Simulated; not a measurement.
# Timings for B3H2: PBE, PBE0 and more

B3H2 has 5 atoms, and is taken here with a charge of +1 and with spin multiplicity 3, which need not be its ground state. A run at the PBE0-D4/def2-TZVP level (105 basis functions) took 1.4 s, on 4 threads of an Arm Neoverse N1. Every run below took under ten seconds.

Neighbour distances: B–B 1.53 to 1.94 Å, B–H 1.18 Å. Single points, run with an electronic-structure code. Settings: def2-TZVP (105 functions); unrestricted; no search from other starts. Hardware for each run: 4 threads of an Arm Neoverse N1.
- PBE-D4 (started from an earlier run): 1.2 s; energy −75.11514 hartree
- r²SCAN-D4 (started from an earlier run): 2.3 s; energy −75.19391 hartree
- PBE0-D4: 1.4 s; energy −75.13412 hartree

No ratio to PBE-D4 is drawn for r²SCAN-D4 or PBE0-D4, because of different settings or a start from an earlier run.

The PBE0-D4 run was launched with `dft run in.yaml --threads 4 --pin off --events-out ev --progress --plain --max-ram 3916MiB`.

Each time is the wall time of a single run on a host shared with other jobs, which makes it rough. The program was a development build of December 2026, and later builds may differ in speed. The results hold for the settings shown, and need not be converged.
